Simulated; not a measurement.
# Timings for C5H5BrClF: HF and r²SCAN

C5H5BrClF (SMILES FC=CC1CC1(Cl)Br) has 13 atoms, and is taken here as neutral and with spin multiplicity 1. A run at the r²SCAN-D4/def2-SVP level (159 basis functions) finished in 2.8 s, on 4 threads of an Arm Neoverse V1. Every run below took under ten seconds.

Neighbour distances include: C–Br 1.93 Å, C–Cl 1.76 Å, C–F 1.34 Å, C–C 1.32 to 1.51 Å. Single points, run with an electronic-structure code. Hardware for each run: 4 threads of an Arm Neoverse V1.
- r²SCAN-D4 (def2-SVP, 159 functions; no search from other starts): 2.8 s; energy −3326.80643 hartree
- HF (STO-3G, 62 functions): 0.32 s; energy −3287.14592 hartree

No cost ratio is given, since the runs differ in settings.

The r²SCAN-D4/def2-SVP run was launched with `dft run input.yaml --threads 4 --pin off --max-ram 7830MiB --events-out events.jsonl --progress --plain --runs-dir runs`.

Each time is the wall time of a single run on a shared host, where other jobs can slow it. The times of the program are those of a development build of December 2026. Unless noted, its times include a search for a lower state from other starts. Results belong to these settings; their convergence is not shown here.
